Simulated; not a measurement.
# YIn31O48: results and run times by method

The system is a supercell of composition YIn31O48. A run at the HSE06 level (80 atoms, 1×1×1 shifted k mesh) took 26 s, on one NVIDIA GB200 GPU and 8 threads of an Arm Neoverse V2. Every run below took under a minute.

Cell: 80 atoms, edges of 10.161 Å, angles of 90°, 13.12 Å³ per atom. Single point with forces, populations and analysis of states, computed with an electronic-structure code. Settings: plane waves to 420 eV with PAW; a 1×1×1 shifted k mesh; no spin polarisation; symmetry off. HSE06 took 26 s on one NVIDIA GB200 GPU and 8 threads of an Arm Neoverse V2. Result: gap 3.71 eV, largest force 0.126 eV/Å.

Starting cell: 80 atoms, edges of 10.161 Å, angles of 90°, 13.12 Å³ per atom. Its atoms' positions may differ from those above. Relaxation of the atoms, computed with an electronic-structure code. Further output: populations. Settings: plane waves to 420 eV with PAW; a 1×1×1 shifted k mesh; no spin polarisation; symmetry off. PBEsol took 3.9 s on one NVIDIA GB200 GPU and 8 threads of an Arm Neoverse V2. Result: gap 2.21 eV.

The HSE06 run was launched with `dft run in.yaml --threads 8 --pin off --max-ram 118750MiB --runs-dir r --events-out ev --progress --plain --backend cuda --devices 0, --max-vram 170GiB`.

Each time is the wall time of a single run on a shared host, where other jobs can slow it. Other jobs may have used the GPU too. The program was a development build of December 2026, and later builds may differ in speed. Gaps lie between the cell's highest filled and lowest empty level on the k mesh. The results hold for the settings shown, and need not be converged.
